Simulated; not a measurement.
# C4H2 at 6 levels of theory: results, times and hardware

C4H2 has 6 atoms, and is taken here with a charge of +1 and with spin multiplicity 2. A run at the CCSD(T)/def2-TZVPP level (152 basis functions) needed 27 s, on 4 threads of an Arm Neoverse V2, building on an earlier run. Every run below took under a minute.

Neighbour distances: C–C 1.40 to 1.60 Å, C–H 1.08 Å. Single points, computed with an electronic-structure code. Settings: unrestricted; no search from other starts; started from an earlier run. Each one ran with 4 threads of an Arm Neoverse V2.

| Method | Basis | Energy (hartree) | Correlation energy (hartree) | Wall time | Notes |
| --- | --- | --- | --- | --- | --- |
| PBE-D4 | def2-TZVP (136 functions) | −152.95210 | – | 1.1 s | also forces |
| r²SCAN-D4 | def2-TZVP (136 functions) | −153.05831 | – | 1.9 s |  |
| LC-ωPBE | def2-TZVP (136 functions) | −153.01039 | – | 1.3 s |  |
| PBE0-D4 | def2-TZVP (136 functions) | −152.95659 | – | 1.4 s |  |
| ωB97M-V | def2-TZVP (136 functions) | −153.08406 | – | 3.1 s |  |
| CCSD(T) | def2-TZVPP (152 functions) | −152.79844 | −0.60627 | 27 s | 4 frozen orbitals |

No ratio to PBE-D4/def2-TZVP is drawn for the higher levels, since the runs differ in settings.

The CCSD(T)/def2-TZVPP run was launched with `dft run in.yaml --threads 4 --pin off --events-out ev --progress --plain --max-ram 3916MiB`.

Each time is the wall time of a single run on a shared host, where other jobs can slow it. The program was a development build of December 2026, and later builds may differ in speed. Results belong to these settings; their convergence is not shown here.
